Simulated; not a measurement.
# C3H2F at 6 levels of theory: results, times and hardware

C3H2F has 6 atoms, and is taken here as neutral and with spin multiplicity 2. A run at the CCSD(T)/def2-TZVPP level (152 basis functions) needed 92 s, on 2 threads of an Arm Neoverse V2.

Neighbour distances: C–F 1.33 Å, C–C 1.22 to 1.36 Å, C–H 1.06 to 1.08 Å. Single points, computed with an electronic-structure code. Settings: def2-TZVPP (152 functions); unrestricted. Each run used 2 threads of an Arm Neoverse V2.
- PBE-D4: 1.9 s; energy −215.08209 hartree
- r²SCAN-D4: 4.8 s; energy −215.21414 hartree
- B3LYP-D4: 2.6 s; energy −215.33235 hartree
- PBE0-D4: 2.6 s; energy −215.08520 hartree
- ωB97M-V: 8.0 s; energy −215.24888 hartree
- CCSD(T) (4 frozen orbitals): 92 s; energy −214.90963 hartree, correlation energy −0.72558 hartree

No ratio to PBE-D4 is drawn for the higher levels, because of different settings or searches for a lower state. ⟨S²⟩ of the unrestricted determinant reaches 0.97, against 0.75 for a pure spin state.

The CCSD(T) run was launched with `dft run in.yaml --threads 2 --pin off --events-out ev --progress --plain --max-ram 4352MiB`.

Each time is the wall time of a single run on a shared host, where other jobs can slow it. The times of the program are those of a development build of December 2026. Unless noted, its times include a search for a lower state from other starts. The results hold for the settings shown, and need not be converged.
